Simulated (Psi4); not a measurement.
# What HF and HSE06 cost for C3HF

C3HF has 5 atoms, and is taken here with a charge of +1 and with spin multiplicity 2. A run at the HSE06/def2-SVPD level (91 basis functions) finished in 32 s in Psi4, on 1 thread of an AMD EPYC 9R45 (Zen 5). Every run below took under a minute.

Neighbour distances: C–F 1.30 Å, C–C 1.26 to 1.28 Å, C–H 1.05 Å. Single points, computed with Psi4 1.11. Settings: unrestricted. Each run used 1 thread of an AMD EPYC 9R45 (Zen 5).
- HF (3-21G, 38 functions; also forces): 0.96 s; energy −211.96704 hartree
- B3LYP (6-31G*, 62 functions; Cartesian functions): 9.6 s; energy −214.23330 hartree
- HSE06 (def2-SVPD, 91 functions; also forces): 32 s; energy −213.85746 hartree

No ratio to HF/3-21G is drawn for B3LYP/6-31G* or HSE06/def2-SVPD, since the runs differ in settings. ⟨S²⟩ of the unrestricted determinant reaches 0.96, against 0.75 for a pure spin state.

The HSE06/def2-SVPD run was launched with `psi4 --qcschema c3hf.json -n 1 --memory 1600MB`.

Times are wall-clock times, each measured once on a host shared with other jobs, which makes it rough. Results belong to these settings; their convergence is not shown here.
